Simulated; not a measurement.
Sn5As: results and run times by method

The system is a crystal of composition Sn5As. A run at the r²SCAN level (6 atoms, 12×12×4 k mesh) needed 67 s, on 1 thread of an Intel Xeon at 2.7 GHz. Every run below took under five minutes.

Cell: 6 atoms, space group P-3m1, edges of 4.152, 4.152 and 11.244 Å, angles of 90°, 90° and 120°, 27.97 Å³ per atom. Single points with forces and stress, computed with an electronic-structure code. Settings: a 12×12×4 k mesh; no spin polarisation. Hardware for each run: 1 thread of an Intel Xeon at 2.7 GHz.

Method  Basis        Gap (eV)  Pressure (GPa)  Largest force (eV/Å)  Wall time  Notes
PBE     PAW, 420 eV  none      0.0             0.003                 2.9 min    also bands on a path, DOS, Bader charges, populations and fields on a grid
r²SCAN  PAW, 500 eV  none      −1.6            0.058                 67 s

No cost ratio is given, since the runs differ in settings.

The r²SCAN run was launched with:
    dft run input.yaml --threads 1 --pin off --max-ram 2560MiB --backend cpu --events-out ev --progress --plain --runs-dir out

Times are wall-clock times, each measured once on a shared host, where other jobs can slow it. The times of the program are those of a development build of December 2026. Results belong to these settings; their convergence is not shown here.
